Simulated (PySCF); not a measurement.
# C4H8O4Yb at 4 levels of theory: results, times and hardware

C4H8O4Yb has 17 atoms, and is taken here with a charge of +3 and with spin multiplicity 1. A run at the B3LYP level (185 basis functions) took 34 s in PySCF, on 4 threads of an Intel Xeon at 2.5 GHz (Skylake/Cascade Lake), building on an earlier run. Every run below took under a minute.

Neighbour distances: Yb–O 2.17 Å, C–O 1.24 Å, C–H 1.11 Å. Single points with forces, run with PySCF 2.14.0. Settings: Yb lcecp-1-SVP with ECP59, O def2-SVP, C def2-SVP, H def2-SVP (185 functions); density fitting; 13 f electrons in the core, outside the multiplicity; started from an earlier run. Hardware for each run: 4 threads of an Intel Xeon at 2.5 GHz (Skylake/Cascade Lake).

| Method | Energy (hartree) | HOMO–LUMO gap (eV) | Wall time |
| --- | --- | --- | --- |
| revPBE | −496.09132 | 3.74 | 33 s |
| TPSS | −496.27054 | 4.07 | 55 s |
| B3LYP | −496.21966 | 5.96 | 34 s |
| PBE0 | −495.67207 | 6.47 | 34 s |

No ratio to revPBE is drawn for TPSS, B3LYP or PBE0, because of a start from an earlier run.

The B3LYP run was launched with `OMP_NUM_THREADS=4 python run.py`.

Each time is the wall time of a single run on a host shared with other jobs, which makes it rough. Results belong to these settings; their convergence is not shown here.
